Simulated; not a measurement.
# What HF and r²SCAN cost for CH4AlBF2Mg

CH4AlBF2Mg has 10 atoms, and is taken here as neutral and with spin multiplicity 1. A run at the r²SCAN-D4/def2-SVP level (112 basis functions) finished in 2.5 s, on 2 threads of an Arm Neoverse V1. Every run below took under ten seconds.

Neighbour distances include: Mg–Al 2.74 Å, Al–F 1.65 Å, Mg–F 1.93 Å, Al–C 1.95 Å. Single points, run with an electronic-structure code. Each one ran with 2 threads of an Arm Neoverse V1.

| Method | Basis | Energy (hartree) | Wall time | Notes |
| --- | --- | --- | --- | --- |
| r²SCAN-D4 | def2-SVP (112 functions) | −707.14581 | 2.5 s | no search from other starts |
| HF | STO-3G (42 functions) | −696.41783 | 0.20 s |  |

No ratio is drawn from the two times, since the runs differ in settings.

The r²SCAN-D4/def2-SVP run was launched with `dft run input.yaml --threads 2 --pin off --max-ram 4350MiB --events-out events.jsonl --progress --plain --runs-dir runs`.

Each time is the wall time of a single run on a shared host, where other jobs can slow it. The program was a development build of December 2026, and later builds may differ in speed. Unless noted, its times include a search for a lower state from other starts. Results belong to these settings; their convergence is not shown here.
